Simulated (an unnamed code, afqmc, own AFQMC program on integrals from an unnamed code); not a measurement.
NiH2O at 8 levels of theory: results, times and hardware

NiH2O has 4 atoms, and is taken here as neutral and with spin multiplicity 5, which need not be its ground state.

Neighbour distances: Ni–O 2.15 Å, O–H 0.96 Å. Single points, run with the unnamed code. Settings: unrestricted.

Method   Basis                       Energy (hartree)  Correlation energy (hartree)  Wall time  Hardware                                           Notes
PBE      def2-TZVP (88 functions)    −1584.26038       –                             30 s       1 thread, AMD EPYC 7R13 (Zen 3)
r²SCAN   def2-TZVP (88 functions)    −1584.54671       –                             3.3 min    1 thread, AMD EPYC 7R13 (Zen 3)
B3LYP    def2-TZVP (88 functions)    −1584.63975       –                             53 s       1 thread, AMD EPYC 7R13 (Zen 3)
PBE0     def2-TZVP (88 functions)    −1584.27667       –                             77 s       1 thread, AMD EPYC 7R13 (Zen 3)
ωB97M-V  def2-TZVP (88 functions)    −1584.46915       –                             2.1 min    1 thread, AMD EPYC 7R13 (Zen 3)
B2PLYP   def2-TZVP (88 functions)    −1584.23572       –                             93 s       1 thread, AMD EPYC 7R13 (Zen 3)                    10 frozen orbitals
CCSD(T)  def2-TZVPP (123 functions)  −1583.40015       −0.56082                      79 s       1 × NVIDIA H100 + 1 thread, AMD EPYC 7R13 (Zen 3)  10 frozen orbitals
CCSD(T)  def2-QZVPP (217 functions)  −1583.49240       −0.60012                      2.1 min    1 × NVIDIA H100 + 1 thread, AMD EPYC 7R13 (Zen 3)  10 frozen orbitals

No ratio to PBE/def2-TZVP is drawn for the higher levels, because of different hardware or settings or searches for a lower state.

The geometry is the same as above. Single point, computed with afqmc (an in-house AFQMC program). Settings: def2-TZVP (88 functions); unrestricted; 18 correlated electrons; integrals made beforehand. AFQMC/HF (phaseless, with the HF trial state; statistical error 1.15 millihartree) result: energy −1583.30437 hartree.

The AFQMC/HF/def2-TZVP run was launched with:
    afqmc ham --method phaseless --trial hf --walkers 3300 --populations 20 --least-time 40 --time-step 0.005 --steps-per-block 20 --equilibration-blocks 160 --max-blocks 4000 --target-error 0.0013 --factor-cut 1e-05 --start spin_pure --seed 4665 --taylor-order 6

Each time is the wall time of a single run on a host shared with other jobs, which makes it rough. Other jobs may have used the GPU too. The times of the unnamed code are those of a development build of December 2026. Unless noted, its times include a search for a lower state from other starts. Results belong to these settings; their convergence is not shown here.
